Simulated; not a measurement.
# B2SiH5: results and run times by method

B2SiH5 (SMILES B[Si][BH3-]) has 8 atoms, and is taken here with a charge of −1 and with spin multiplicity 1. A run at the CCSD(T)/def2-SVPD level (104 basis functions) needed 2.6 s, on 2 threads of an Intel Xeon 6975P-C (Granite Rapids).

Neighbour distances: B–Si 1.87 to 1.94 Å, B–H 1.22 to 1.31 Å. Single points, computed with an electronic-structure code. Each run used 2 threads of an Intel Xeon 6975P-C (Granite Rapids).

| Method | Basis | Energy (hartree) | Correlation energy (hartree) | Wall time | Notes |
| --- | --- | --- | --- | --- | --- |
| MP2 | def2-TZVPPD (207 functions) | −341.52033 | −0.37286 | 2.2 s | 7 frozen orbitals |
| CCSD(T) | def2-SVPD (104 functions) | −341.37981 | −0.38522 | 2.6 s | 7 frozen orbitals |

No ratio is drawn from the two times, since the runs differ in settings.

Another geometry was used too. Neighbour distances: B–Si 1.84 to 1.98 Å, B–H 1.20 to 1.23 Å. Single point, run with an electronic-structure code. Settings: def2-SVPD (104 functions); no search from other starts. r²SCAN-D4 took 0.72 s on 2 threads of an Intel Xeon 6975P-C (Granite Rapids). Result: energy −341.95520 hartree, HOMO–LUMO gap 1.46 eV.

The highest filled level lies above zero in at least one run, where the extra charge is then held only by the finite basis.

The CCSD(T)/def2-SVPD run was launched with `dft run input.yaml --threads 2 --pin off --max-ram 4350MiB --events-out events.jsonl --progress --plain --runs-dir runs`.

Each time is the wall time of a single run on a host shared with other jobs, which makes it rough. The times of the program are those of a development build of December 2026. Unless noted, its times include a search for a lower state from other starts. The results hold for the settings shown, and need not be converged.
